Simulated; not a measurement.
# How long does CCSD(T) take for C4H6ClF?

C4H6ClF (SMILES CC(Cl)=CCF) has 12 atoms, and is taken here as neutral and with spin multiplicity 1. A run at the CCSD(T)/def2-TZVPP level (281 basis functions) needed 4.9 min, on 4 threads of an Intel Xeon Platinum 8259CL (Cascade Lake). Every run below took under ten minutes.

Neighbour distances: C–Cl 1.74 Å, C–F 1.39 Å, C–C 1.33 to 1.49 Å, C–H 1.09 to 1.10 Å. Single points, run with an electronic-structure code. Each run used 4 threads of an Intel Xeon Platinum 8259CL (Cascade Lake).

| Method | Basis | Energy (hartree) | Correlation energy (hartree) | HOMO–LUMO gap (eV) | Dipole (D) | Wall time | Notes |
| --- | --- | --- | --- | --- | --- | --- | --- |
| LDA | def2-TZVPP (281 functions) | −712.59531 | – | 4.88 | – | 1.9 s |  |
| BLYP-D4 | def2-TZVPP (281 functions) | −716.10673 | – | 4.95 | – | 3.0 s |  |
| B97M-V | def2-TZVPP (281 functions) | −716.02558 | – | 5.51 | – | 10 s |  |
| r²SCAN-D4 | def2-TZVPP (281 functions) | −716.00994 | – | 5.38 | 2.07 | 5.5 s | also forces |
| HSE06-D4 | def2-TZVPP (281 functions) | −715.72421 | – | 6.34 | – | 5.5 s |  |
| PBE0-D4 | def2-TZVPP (281 functions) | −715.74579 | – | 7.12 | – | 4.4 s |  |
| r²SCAN0-D4 | def2-TZVPP (281 functions) | −715.97789 | – | 7.38 | – | 6.5 s |  |
| PBE-QIDH | def2-TZVPP (281 functions) | −715.61800 | – | – | – | 12 s | 10 frozen orbitals |
| MP2 | def2-QZVPP (535 functions) | −715.20697 | −1.18839 | – | – | 48 s | 10 frozen orbitals |
| RPA@PBE | def2-TZVPP (281 functions) | −715.70306 | −1.77314 | – | – | 9.5 s | 10 frozen orbitals |
| CCSD(T) | def2-TZVPP (281 functions) | −715.19134 | −1.19677 | – | – | 4.9 min | 10 frozen orbitals |

With matching settings and hardware, PBE-QIDH/def2-TZVPP took about 6.0 times as long as LDA/def2-TZVPP, RPA@PBE/def2-TZVPP about 5.0 times and CCSD(T)/def2-TZVPP about 150 times. No ratio to LDA/def2-TZVPP is drawn for r²SCAN-D4/def2-TZVPP or MP2/def2-QZVPP, since the runs differ in settings.

The CCSD(T)/def2-TZVPP run was launched with `dft run in.yaml --threads 4 --pin off --events-out ev --progress --plain --max-ram 10444MiB`.

Times are wall-clock times, each measured once on a host shared with other jobs, which makes it rough. The times of the program are those of a development build of December 2026. Unless noted, its times include a search for a lower state from other starts. Results belong to these settings; their convergence is not shown here.
